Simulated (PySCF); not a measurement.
# Timings for C6H6Cl: PBE and PBE0

C6H6Cl has 13 atoms, and is taken here with a charge of +1 and with spin multiplicity 1. An NMR calculation at the PBE0/pcSseg-1 level (156 basis functions) took 14 s in PySCF, on 1 thread of an Arm Neoverse V2.

Neighbour distances: C–Cl 1.68 Å, C–C 1.36 to 1.47 Å, C–H 1.09 to 1.11 Å. NMR calculations, computed with PySCF 2.14.0 (with in-house routines). Settings: pcSseg-1 (156 functions); density fitting; continuum solvent, benzene. Each one ran with 1 thread of an Arm Neoverse V2.

| Method | Mean C shielding (ppm) | Mean H shielding (ppm) | HOMO–LUMO gap (eV) | Wall time |
| --- | --- | --- | --- | --- |
| PBE | 29.3 | 23.78 | 2.58 | 13 s |
| PBE0 | 31.1 | 23.74 | 4.30 | 14 s |

With matching settings and hardware, PBE0 took about 1.1 times as long as PBE.

Times are wall-clock times, each measured once on a host shared with other jobs, which makes it rough. Results belong to these settings; their convergence is not shown here.
